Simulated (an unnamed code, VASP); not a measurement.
# Timings for In4Al2N6: PBEsol, HSE06 and more

The system is an interface cell of composition In4Al2N6. A run at the HSE06 level (12 atoms, 4×4×1 k mesh) took 6.4 s in the unnamed code, on one NVIDIA GB300 GPU and 8 threads of an Arm Neoverse V2.

Cell: 12 atoms, edges of 3.537, 3.537 and 15.997 Å, angles of 90°, 90° and 120°. Single points with forces, populations and analysis of states, run with the unnamed code. Settings: a 4×4×1 k mesh; no spin polarisation. Hardware for each run: one NVIDIA GB300 GPU and 8 threads of an Arm Neoverse V2.

| Method | Basis | Gap (eV) | Largest force (eV/Å) | Wall time |
| --- | --- | --- | --- | --- |
| r²SCAN | PAW, 500 eV | 0.60 | 0.197 | 2.2 s |
| HSE06 | PAW, 420 eV | 1.25 | 0.268 | 6.4 s |

No cost ratio is given, since the runs differ in settings.

The cell is the same as above. Single points with forces and stress, run with VASP 6.6.1. Settings: no spin polarisation. Each run used 1 MPI rank on an Intel Xeon 6975P-C (Granite Rapids).

| Method | Basis | k mesh | Gap (eV) | Largest force (eV/Å) | Notes |
| --- | --- | --- | --- | --- | --- |
| PBEsol | PAW (Al, In_d, N), 520 eV | 6×6×1 | 0.30 | 0.021 | also fields on a grid |
| r²SCAN | PAW (Al, In_d, N), 580 eV | 4×4×1 | 0.62 | 0.203 |  |

Each step of the r²SCAN (VASP) run was launched with `mpirun -np 1 vasp_std > vasp.out`.

Each time is the wall time of a single run on a shared host, where other jobs can slow it. Other jobs may have used the GPU too. The unnamed code was a development build of December 2026, and later builds may differ in speed. Gaps lie between the cell's highest filled and lowest empty level on the k mesh. Results belong to these settings; their convergence is not shown here.
